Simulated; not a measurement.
Timings for C25H28O3S: PBE, PBE0 and more

C25H28O3S has 57 atoms, and is taken here with a charge of +1 and with spin multiplicity 2. A run at the PBE0-D4/def2-SVP level (550 basis functions) finished in 19 s, on one NVIDIA H100 GPU and 2 threads of an AMD EPYC 7R13 (Zen 3). Every run below took under a minute.

Neighbour distances: C–S 1.80 to 1.94 Å, C–O 1.25 to 1.43 Å, C–C 1.38 to 1.53 Å, C–H 1.10 to 1.12 Å. No bond of normal length joins C18H23OS and C7H5O2, which come within 2.28 Å. Single points, run with an electronic-structure code. Settings: def2-SVP (550 functions); unrestricted; no search from other starts; density fitting. Each run used one NVIDIA H100 GPU and 2 threads of an AMD EPYC 7R13 (Zen 3).

Method    Energy (hartree)  Wall time  Notes
PBE-D4    −1590.55009       14 s       started from an earlier run
BHLYP-D4  −1591.44380       15 s       started from an earlier run
PBE0-D4   −1590.66022       19 s

No ratio to PBE-D4 is drawn for BHLYP-D4 or PBE0-D4, because of different settings or a start from an earlier run.

The PBE0-D4 run was launched with:
    dft run in.yaml --threads 2 --pin off --events-out ev --progress --plain --max-ram 32768MiB --backend cuda --devices 0, --max-vram 18GiB

Times are wall-clock times, each measured once on a host shared with other jobs, which makes it rough. Other jobs may have used the GPU too. The program was a development build of December 2026, and later builds may differ in speed. Results belong to these settings; their convergence is not shown here.
